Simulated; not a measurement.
# Ga31As32 at 2 levels of theory: results, times and hardware

The system is a supercell of composition Ga31As32 with a charge of −2 per cell. A run at the HSE06 level (63 atoms, 1×1×1 shifted k mesh) finished in 3.1 min, on one NVIDIA GB300 GPU and 8 threads of an Arm Neoverse V2.

Cell: 63 atoms, edges of 11.320 Å, angles of 90°, 23.02 Å³ per atom. Single point with forces, populations and analysis of states, computed with an electronic-structure code. Settings: plane waves to 420 eV with PAW; a 1×1×1 shifted k mesh; spin-polarised; symmetry off. HSE06 took 3.1 min on one NVIDIA GB300 GPU and 8 threads of an Arm Neoverse V2. Result: largest force 0.293 eV/Å.

At one k point in this cell, the results of HSE06 may be off.

Starting cell: 63 atoms, edges of 11.320 Å, angles of 90°, 23.02 Å³ per atom. Its atoms' positions may differ from those above. Relaxation of the atoms, computed with an electronic-structure code. Further output: populations. Settings: plane waves to 420 eV with PAW; a 1×1×1 shifted k mesh; spin-polarised; symmetry off. PBEsol took 12 s on one NVIDIA GB300 GPU and 8 threads of an Arm Neoverse V2. Result: gap 0.04 eV, net moment 0.99 μB.

The HSE06 run was launched with `dft run in.yaml --threads 8 --pin off --max-ram 118750MiB --runs-dir r --events-out ev --progress --plain --backend cuda --devices 0,`.

Each time is the wall time of a single run on a shared host, where other jobs can slow it. Other jobs may have used the GPU too. The program was a development build of December 2026, and later builds may differ in speed. With spin, its times can include a search for a lower state. Gaps lie between the cell's highest filled and lowest empty level on the k mesh. Results belong to these settings; their convergence is not shown here.
